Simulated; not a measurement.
# The cost of calculations on C5H10ClF

C5H10ClF (SMILES CC(Cl)CCCF) has 17 atoms, and is taken here as neutral and with spin multiplicity 1. A run at the r²SCAN-D4/def2-SVP level (152 basis functions) finished in 1.9 s, on 4 threads of an Arm Neoverse V2. Every run below took under ten seconds.

Neighbour distances: C–Cl 1.80 Å, C–F 1.38 Å, C–C 1.52 to 1.53 Å, C–H 1.09 Å. Single points, run with an electronic-structure code. Each one ran with 4 threads of an Arm Neoverse V2.
- r²SCAN-D4 (def2-SVP, 152 functions; no search from other starts): 1.9 s; energy −756.04062 hartree
- HF (STO-3G, 49 functions): 0.18 s; energy −745.49300 hartree

No ratio is drawn from the two times, since the runs differ in settings.

The r²SCAN-D4/def2-SVP run was launched with `dft run input.yaml --threads 4 --pin off --max-ram 7830MiB --events-out events.jsonl --progress --plain --runs-dir runs`.

Times are wall-clock times, each measured once on a host shared with other jobs, which makes it rough. The times of the program are those of a development build of December 2026. Unless noted, its times include a search for a lower state from other starts. Results belong to these settings; their convergence is not shown here.
